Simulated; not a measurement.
# Timings for InSiHOBrF: PBE0, CCSD(T) and more

InSiHOBrF (SMILES F[SiH](Br)[O][In]) has 6 atoms, and is taken here as neutral and with spin multiplicity 1. A run at the CCSD(T)/def2-SVP level (109 basis functions) needed 14 s, on 2 threads of an Arm Neoverse V2.

Neighbour distances include: In–O 2.12 Å, Si–Br 2.27 Å, Si–F 1.62 Å, Si–O 1.60 Å. Single points, computed with an electronic-structure code. Settings: core potential. Hardware for each run: 2 threads of an Arm Neoverse V2.

| Method | Basis | Energy (hartree) | Correlation energy (hartree) | HOMO–LUMO gap (eV) | Dipole (D) | Wall time | Notes |
| --- | --- | --- | --- | --- | --- | --- | --- |
| PBE0 | def2-TZVPD (245 functions) | −3229.17689 | – | 5.87 | 3.70 | 11 s | also forces |
| MP2 | def2-TZVPP (216 functions) | −3226.91578 | −1.14369 | – | – | 6.0 s | 20 frozen orbitals |
| CCSD(T) | def2-SVP (109 functions) | −3225.90638 | −0.79415 | – | – | 14 s | 20 frozen orbitals |

No ratio to PBE0/def2-TZVPD is drawn for MP2/def2-TZVPP or CCSD(T)/def2-SVP, since the runs differ in settings.

The CCSD(T)/def2-SVP run was launched with `dft run input.yaml --threads 2 --pin off --max-ram 4350MiB --events-out events.jsonl --progress --plain --runs-dir runs`.

Times are wall-clock times, each measured once on a shared host, where other jobs can slow it. The times of the program are those of a development build of December 2026. Unless noted, its times include a search for a lower state from other starts. The results hold for the settings shown, and need not be converged.
